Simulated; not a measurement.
How long does r²SCAN take for Be48CuO48?

The system is a supercell of composition Be48CuO48. A run at the r²SCAN level (97 atoms, 1×1×1 shifted k mesh) finished in 8.1 s, on one NVIDIA GB300 GPU and 8 threads of an Arm Neoverse V2. Every run below took under a minute.

Cell: 97 atoms, edges of 8.079, 9.328 and 8.746 Å, angles of 90°, 6.79 Å³ per atom. Single point with forces, populations and analysis of states, computed with an electronic-structure code. Settings: plane waves to 500 eV with PAW; a 1×1×1 shifted k mesh; spin-polarised; symmetry off. r²SCAN took 8.1 s on one NVIDIA GB300 GPU and 8 threads of an Arm Neoverse V2. Result: gap 2.63 eV, largest force 0.118 eV/Å, net moment 1.00 μB.

Starting cell: 97 atoms, edges of 8.079, 9.328 and 8.746 Å, angles of 90°, 6.79 Å³ per atom. Its atoms' positions may differ from those above. Relaxation of the atoms, run with an electronic-structure code. Further output: populations. Settings: plane waves to 420 eV with PAW; a 1×1×1 shifted k mesh; spin-polarised; symmetry off. PBEsol took 20 s on one NVIDIA GB300 GPU and 8 threads of an Arm Neoverse V2. Result: gap 0.59 eV, net moment 1.00 μB.

The r²SCAN run was launched with:
    dft run in.yaml --threads 8 --pin off --max-ram 118750MiB --runs-dir r --events-out ev --progress --plain --backend cuda --devices 0,

Each time is the wall time of a single run on a host shared with other jobs, which makes it rough. Other jobs may have used the GPU too. The program was a development build of December 2026, and later builds may differ in speed. With spin, its times can include a search for a lower state. Gaps lie between the cell's highest filled and lowest empty level on the k mesh. The 1×1×1 mesh is coarse, and a denser one would cost more. The results hold for the settings shown, and need not be converged.
